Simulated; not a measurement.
# The cost of calculations on Mg2CdTe3

The system is a crystal of composition Mg2CdTe3. A run at the r²SCAN level (12 atoms, 6×6×2 k mesh) took 1.8 min, on 4 threads of an Intel Xeon Platinum 8488C (Sapphire Rapids). Every run below took under five minutes.

Cell: 12 atoms, space group P6_3mc, edges of 4.633, 4.633 and 22.647 Å, angles of 90°, 90° and 120°, 35.09 Å³ per atom. Single points with forces and stress, computed with an electronic-structure code. Settings: no spin polarisation. Hardware for each run: 4 threads of an Intel Xeon Platinum 8488C (Sapphire Rapids).

| Method | Basis | k mesh | Gap (eV) | Pressure (GPa) | Largest force (eV/Å) | Wall time | Notes |
| --- | --- | --- | --- | --- | --- | --- | --- |
| PBE | PAW, 420 eV | 6×6×1 | 1.49 | 0.0 | 0.002 | 4.4 s |  |
| r²SCAN | PAW, 500 eV | 6×6×2 | 2.03 | −0.8 | 0.028 | 1.8 min | also bands on a path, DOS, populations and fields on a grid |

No ratio is drawn from the two times, since the runs differ in settings.

The r²SCAN run was launched with `dft run input.yaml --threads 4 --pin off --max-ram 8192MiB --backend cpu --events-out ev --progress --plain --runs-dir out`.

Times are wall-clock times, each measured once on a host shared with other jobs, which makes it rough. The program was a development build of December 2026, and later builds may differ in speed. Gaps are read on the k mesh, which can miss the band edges. Results belong to these settings; their convergence is not shown here.
